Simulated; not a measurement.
# How long does r²SCAN take for InSiH5O3?

InSiH5O3 (SMILES O[SiH2][O][InH][OH]) has 10 atoms, and is taken here as neutral and with spin multiplicity 1. A run at the r²SCAN-D4/def2-SVP level (111 basis functions) took 2.6 s, on 2 threads of an Arm Neoverse V1.

Neighbour distances include: In–O 1.93 to 1.94 Å, Si–O 1.63 Å, In–H 1.68 Å, Si–H 1.46 to 1.47 Å. Single points, run with an electronic-structure code. Each run used 2 threads of an Arm Neoverse V1.
- r²SCAN-D4 (def2-SVP, 111 functions; no search from other starts; core potential): 2.6 s; energy −708.05486 hartree, HOMO–LUMO gap 5.31 eV
- HF (STO-3G, 56 functions): 0.54 s; energy −6192.97231 hartree

No cost ratio is given, since the runs differ in settings.

The r²SCAN-D4/def2-SVP run was launched with `dft run input.yaml --threads 2 --pin off --max-ram 5220MiB --events-out events.jsonl --progress --plain --runs-dir runs`.

Times are wall-clock times, each measured once on a shared host, where other jobs can slow it. The program was a development build of December 2026, and later builds may differ in speed. Unless noted, its times include a search for a lower state from other starts. Results belong to these settings; their convergence is not shown here.
